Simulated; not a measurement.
# C2H8ClNSi at 10 levels of theory: results, times and hardware

C2H8ClNSi (SMILES CCN[SiH2]Cl) has 13 atoms, and is taken here as neutral and with spin multiplicity 1. A run at the CCSD(T)/def2-TZVPP level (289 basis functions) needed 11 s, on one NVIDIA H100 GPU and 2 threads of an AMD EPYC 7R13 (Zen 3).

Neighbour distances include: Si–Cl 2.07 Å, Si–N 1.70 Å, C–N 1.45 Å, C–C 1.52 Å. Single points, run with an electronic-structure code. Each run used one NVIDIA H100 GPU and 2 threads of an AMD EPYC 7R13 (Zen 3).

| Method | Basis | Energy (hartree) | Correlation energy (hartree) | HOMO–LUMO gap (eV) | Dipole (D) | Wall time | Notes |
| --- | --- | --- | --- | --- | --- | --- | --- |
| PBE-D4 | def2-TZVPP (289 functions) | −885.10941 | – | 5.71 | 2.30 | 8.5 s | also forces |
| r²SCAN-D4 | def2-TZVPP (289 functions) | −885.48893 | – | 6.46 | 2.34 | 11 s | also forces |
| PBE0-D4 | def2-TZVPP (289 functions) | −885.19670 | – | 7.90 | – | 16 s |  |
| ωB97M-V | def2-TZVPP (289 functions) | −885.50907 | – | 11.77 | 2.27 | 14 s | also forces |
| ωB97X-V | def2-TZVPP (289 functions) | −885.47411 | – | 12.25 | – | 15 s |  |
| B2PLYP | def2-TZVPP (289 functions) | −885.25334 | – | – | – | 13 s | 13 frozen orbitals |
| MP2 | def2-QZVPP (551 functions) | −884.40712 | −0.94294 | – | – | 11 s | 13 frozen orbitals |
| CCSD(T) | def2-TZVPP (289 functions) | −884.40822 | −0.97282 | – | – | 11 s | 13 frozen orbitals |

No ratio to PBE-D4/def2-TZVPP is drawn for the higher levels, because of different settings or a GPU on a shared host. A busy host probably lengthened these runs.

Another geometry was used too. Neighbour distances include: Si–Cl 2.08 Å, Si–N 1.70 Å, C–N 1.45 Å, C–C 1.52 Å. Single points, computed with an electronic-structure code. Settings: def2-TZVPP (289 functions). Hardware for each run: 4 threads of an Intel Xeon at 2.8 GHz.

| Method | Energy (hartree) | Correlation energy (hartree) | HOMO–LUMO gap (eV) | Wall time | Notes |
| --- | --- | --- | --- | --- | --- |
| revPBE-D4 | −885.46387 | – | 5.75 | 2.3 s |  |
| RPA@PBE | −884.85831 | −1.48183 | – | 5.0 s | 13 frozen orbitals |

On like hardware and at like settings, RPA@PBE took about 2.2 times as long as revPBE-D4.

The CCSD(T)/def2-TZVPP run was launched with `dft run in.yaml --threads 2 --pin off --events-out ev --progress --plain --max-ram 32768MiB --backend cuda --devices 0, --max-vram 18GiB`.

Each time is the wall time of a single run on a host shared with other jobs, which makes it rough. Other jobs may have used the GPU too. The program was a development build of December 2026, and later builds may differ in speed. Unless noted, its times include a search for a lower state from other starts. The results hold for the settings shown, and need not be converged.
